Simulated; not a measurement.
# C6H6BrF at 3 levels of theory: results, times and hardware

C6H6BrF (SMILES FC1=CCC(Br)C=C1) has 14 atoms, and is taken here as neutral and with spin multiplicity 1. A run at the CCSD(T)/def2-SVP level (160 basis functions) took 3.0 min, on 2 threads of an Intel Xeon at 2.5 GHz (Skylake/Cascade Lake).

Neighbour distances: C–Br 2.00 Å, C–F 1.33 Å, C–C 1.34 to 1.52 Å, C–H 1.09 to 1.11 Å. Single points, run with an electronic-structure code. Each one ran with 2 threads of an Intel Xeon at 2.5 GHz (Skylake/Cascade Lake).

| Method | Basis | Energy (hartree) | Correlation energy (hartree) | Wall time | Notes |
| --- | --- | --- | --- | --- | --- |
| MP2 | def2-TZVPP (349 functions) | −2904.13168 | −1.48468 | 50 s | 16 frozen orbitals |
| CCSD(T) | def2-SVP (160 functions) | −2903.25147 | −1.29846 | 3.0 min | 16 frozen orbitals |

No ratio is drawn from the two times, since the runs differ in settings.

Another geometry was used too. Neighbour distances: C–Br 2.02 Å, C–F 1.35 Å, C–C 1.33 to 1.52 Å, C–H 1.08 to 1.10 Å. Single point, run with an electronic-structure code. Settings: def2-SVP (160 functions); no search from other starts. r²SCAN-D4 took 8.4 s on 2 threads of an Intel Xeon at 2.5 GHz (Skylake/Cascade Lake). Result: energy −2905.47251 hartree, HOMO–LUMO gap 3.44 eV.

The CCSD(T)/def2-SVP run was launched with `dft run input.yaml --threads 2 --pin off --max-ram 5220MiB --events-out events.jsonl --progress --plain --runs-dir runs`.

Each time is the wall time of a single run on a host shared with other jobs, which makes it rough. The times of the program are those of a development build of December 2026. Unless noted, its times include a search for a lower state from other starts. Results belong to these settings; their convergence is not shown here.
